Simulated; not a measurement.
# How long does CCSD(T) take for CH3AgF3PS?

CH3AgF3PS has 10 atoms, and is taken here with a charge of +1 and with spin multiplicity 2. A run at the CCSD(T)/def2-TZVPP level (306 basis functions) finished in 99 s, on one NVIDIA H100 GPU and 2 threads of an AMD EPYC 7R13 (Zen 3).

Neighbour distances include: Ag–S 2.30 Å, Ag–P 2.30 Å, P–F 1.55 Å, C–S 1.82 Å. Single points, computed with an electronic-structure code. Settings: unrestricted; core potential. Each one ran with one NVIDIA H100 GPU and 2 threads of an AMD EPYC 7R13 (Zen 3).

| Method | Basis | Energy (hartree) | Correlation energy (hartree) | Wall time | Notes |
| --- | --- | --- | --- | --- | --- |
| PBE-D4 | def2-TZVPP (306 functions) | −1225.38737 | – | 11 s |  |
| r²SCAN-D4 | def2-TZVPP (306 functions) | −1225.88711 | – | 12 s |  |
| B3LYP-D4 | def2-TZVPP (306 functions) | −1226.12435 | – | 11 s |  |
| PBE0-D4 | def2-TZVPP (306 functions) | −1225.42648 | – | 15 s |  |
| ωB97M-V | def2-TZVPP (306 functions) | −1225.82811 | – | 14 s |  |
| B2PLYP | def2-TZVPP (306 functions) | −1225.49796 | – | 11 s | 14 frozen orbitals |
| MP2 | def2-QZVPP (546 functions) | −1224.52402 | −2.09427 | 17 s | 14 frozen orbitals |
| CCSD(T) | def2-TZVPP (306 functions) | −1224.34933 | −1.96039 | 99 s | 14 frozen orbitals |

No ratio to PBE-D4/def2-TZVPP is drawn for the higher levels, because of different settings or searches for a lower state.

The CCSD(T)/def2-TZVPP run was launched with `dft run in.yaml --threads 2 --pin off --events-out ev --progress --plain --max-ram 32768MiB --backend cuda --devices 0, --max-vram 18GiB`.

Times are wall-clock times, each measured once on a host shared with other jobs, which makes it rough. Other jobs may have used the GPU too. The times of the program are those of a development build of December 2026. Unless noted, its times include a search for a lower state from other starts. Results belong to these settings; their convergence is not shown here.
